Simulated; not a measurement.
# How long does CAM-B3LYP take for C2H5ClMg?

C2H5ClMg (SMILES C[CH2][Mg][Cl]) has 9 atoms, and is taken here as neutral and with spin multiplicity 3, which need not be its ground state. A run at the CAM-B3LYP/def2-TZVP level (161 basis functions) needed 4.3 s, on 4 threads of an Arm Neoverse V2. Every run below took under ten seconds.

Neighbour distances: Mg–Cl 2.20 Å, Mg–C 2.09 Å, C–C 1.53 Å, C–H 1.09 to 1.10 Å. Single point, computed with an electronic-structure code. Settings: def2-TZVP (161 functions); unrestricted; scalar-relativistic. CAM-B3LYP took 4.3 s on 4 threads of an Arm Neoverse V2. Result: energy −740.97876 hartree.

Another geometry was used too. Neighbour distances: Mg–Cl 2.16 Å, Mg–C 2.11 Å, C–C 1.52 Å, C–H 1.09 Å. Single point, computed with an electronic-structure code. Settings: def2-SVP (89 functions); unrestricted; no search from other starts. r²SCAN-D4 took 2.6 s on 2 threads of an Arm Neoverse V2. Result: energy −739.06584 hartree.

The CAM-B3LYP/def2-TZVP run was launched with `dft run in.yaml --threads 4 --pin off --events-out ev --progress --plain --max-ram 10444MiB`.

Each time is the wall time of a single run on a host shared with other jobs, which makes it rough. The program was a development build of December 2026, and later builds may differ in speed. Unless noted, its times include a search for a lower state from other starts. Results belong to these settings; their convergence is not shown here.
